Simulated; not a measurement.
# What r²SCAN and CCSD(T) cost for C5H7ClF2

C5H7ClF2 (SMILES CC=C(C)C(F)(F)Cl) has 15 atoms, and is taken here as neutral and with spin multiplicity 1. A run at the CCSD(T)/def2-SVP level (151 basis functions) finished in 52 s, on 4 threads of an Arm Neoverse V1.

Neighbour distances: C–Cl 1.82 Å, C–F 1.34 to 1.35 Å, C–C 1.34 to 1.51 Å, C–H 1.09 to 1.10 Å. Single points, computed with an electronic-structure code. Each run used 4 threads of an Arm Neoverse V1.
- MP2 (def2-TZVPP, 357 functions; 12 frozen orbitals): 12 s; energy −853.46626 hartree, correlation energy −1.51887 hartree
- CCSD(T) (def2-SVP, 151 functions; 12 frozen orbitals): 52 s; energy −852.61578 hartree, correlation energy −1.28859 hartree

No cost ratio is given, since the runs differ in settings.

Another geometry was used too. Neighbour distances: C–Cl 1.81 Å, C–F 1.34 to 1.35 Å, C–C 1.33 to 1.50 Å, C–H 1.08 to 1.09 Å. Single point, computed with an electronic-structure code. Settings: def2-SVP (151 functions); no search from other starts. r²SCAN-D4 took 2.3 s on 4 threads of an Arm Neoverse V1. Result: energy −853.95195 hartree.

The CCSD(T)/def2-SVP run was launched with `dft run input.yaml --threads 4 --pin off --max-ram 7830MiB --events-out events.jsonl --progress --plain --runs-dir runs`.

Times are wall-clock times, each measured once on a host shared with other jobs, which makes it rough. The program was a development build of December 2026, and later builds may differ in speed. Unless noted, its times include a search for a lower state from other starts. The results hold for the settings shown, and need not be converged.
